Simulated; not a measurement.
# What LDA and CCSD(T) cost for CH5B2FGe

CH5B2FGe has 10 atoms, and is taken here as neutral and with spin multiplicity 1. A run at the CCSD(T)/def2-TZVPP level (242 basis functions) needed 2.4 min, on 4 threads of an Arm Neoverse V2. Every run below took under five minutes.

Neighbour distances include: Ge–F 1.75 Å, Ge–C 1.98 Å, B–Ge 2.03 to 2.23 Å, B–C 1.58 Å. Single points, computed with an electronic-structure code. Each one ran with 4 threads of an Arm Neoverse V2.

| Method | Basis | Energy (hartree) | Correlation energy (hartree) | HOMO–LUMO gap (eV) | Dipole (D) | Wall time | Notes |
| --- | --- | --- | --- | --- | --- | --- | --- |
| LDA | def2-TZVPP (242 functions) | −2262.99358 | – | 3.30 | – | 1.2 s |  |
| BLYP-D4 | def2-TZVPP (242 functions) | −2267.74368 | – | 3.29 | – | 2.1 s |  |
| B97M-V | def2-TZVPP (242 functions) | −2267.33495 | – | 3.61 | – | 8.5 s |  |
| r²SCAN-D4 | def2-TZVPP (242 functions) | −2267.62649 | – | 3.61 | 2.15 | 4.6 s | also forces |
| HSE06-D4 | def2-TZVPP (242 functions) | −2267.24797 | – | 4.25 | – | 3.1 s |  |
| PBE0-D4 | def2-TZVPP (242 functions) | −2267.25808 | – | 5.01 | – | 2.7 s |  |
| ωB97X-V | def2-TZVPP (242 functions) | −2267.47672 | – | 9.05 | – | 7.5 s |  |
| B2PLYP | def2-TZVPP (242 functions) | −2267.21379 | – | – | – | 5.5 s | 13 frozen orbitals |
| MP2 | def2-QZVPP (467 functions) | −2266.25078 | −1.21079 | – | – | 22 s | 13 frozen orbitals |
| RPA@PBE | def2-TZVPP (242 functions) | −2266.35345 | −1.43366 | – | – | 4.5 s | 13 frozen orbitals |
| CCSD(T) | def2-TZVPP (242 functions) | −2265.95066 | −0.96134 | – | – | 2.4 min | 13 frozen orbitals |

On like hardware and at like settings, B2PLYP/def2-TZVPP took about 4.6 times as long as LDA/def2-TZVPP, RPA@PBE/def2-TZVPP about 3.8 times and CCSD(T)/def2-TZVPP about 120 times. No ratio to LDA/def2-TZVPP is drawn for r²SCAN-D4/def2-TZVPP or MP2/def2-QZVPP, since the runs differ in settings.

The CCSD(T)/def2-TZVPP run was launched with `dft run in.yaml --threads 4 --pin off --events-out ev --progress --plain --max-ram 10444MiB`.

Times are wall-clock times, each measured once on a shared host, where other jobs can slow it. The program was a development build of December 2026, and later builds may differ in speed. Unless noted, its times include a search for a lower state from other starts. The results hold for the settings shown, and need not be converged.
